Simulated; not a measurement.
The cost of calculations on AlH2S

AlH2S has 4 atoms, and is taken here as neutral and with spin multiplicity 2. A run at the CCSD(T)/def2-TZVPP level (112 basis functions) took 4.6 s, on 2 threads of an Arm Neoverse V2.

Neighbour distances: Al–S 2.44 Å, S–H 1.36 Å. Single points, run with an electronic-structure code. Settings: def2-TZVPP (112 functions); unrestricted. Each one ran with 2 threads of an Arm Neoverse V2.

Method     Energy (hartree)  Correlation energy (hartree)  Wall time  Notes
PBE-D4     −641.47482        –                             2.3 s
r²SCAN-D4  −641.72050        –                             6.0 s
B3LYP-D4   −641.82605        –                             1.7 s
PBE0-D4    −641.52599        –                             1.6 s
ωB97M-V    −641.72908        –                             6.0 s
CCSD(T)    −640.86028        −0.28977                      4.6 s      10 frozen orbitals

No ratio to PBE-D4 is drawn for the higher levels, because of different settings or searches for a lower state.

The CCSD(T) run was launched with:
    dft run in.yaml --threads 2 --pin off --events-out ev --progress --plain --max-ram 4352MiB

Times are wall-clock times, each measured once on a host shared with other jobs, which makes it rough. The times of the program are those of a development build of December 2026. Unless noted, its times include a search for a lower state from other starts. Results belong to these settings; their convergence is not shown here.
